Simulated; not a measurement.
# Timings for C2H8Si: PBE, PBE0 and more

C2H8Si has 11 atoms, and is taken here with a charge of +1 and with spin multiplicity 2. A run at the PBE0-D4/def2-TZVP level (147 basis functions) needed 4.5 s, on 4 threads of an Intel Xeon at 2.5 GHz, building on an earlier run.

Neighbour distances: Si–C 1.88 Å, C–C 1.53 Å, Si–H 1.49 Å, C–H 1.09 to 1.10 Å. Single points, computed with an electronic-structure code. Settings: def2-TZVP (147 functions); unrestricted; no search from other starts; started from an earlier run. Each run used 4 threads of an Intel Xeon at 2.5 GHz.

| Method | Energy (hartree) | Wall time |
| --- | --- | --- |
| PBE-D4 | −369.89486 | 4.1 s |
| r²SCAN-D4 | −370.08241 | 6.0 s |
| PBE0-D4 | −369.93652 | 4.5 s |

No ratio to PBE-D4 is drawn for r²SCAN-D4 or PBE0-D4, because of a start from an earlier run.

The PBE0-D4 run was launched with `dft run in.yaml --threads 4 --pin off --events-out ev --progress --plain --max-ram 3916MiB`.

Each time is the wall time of a single run on a host shared with other jobs, which makes it rough. The program was a development build of December 2026, and later builds may differ in speed. Results belong to these settings; their convergence is not shown here.
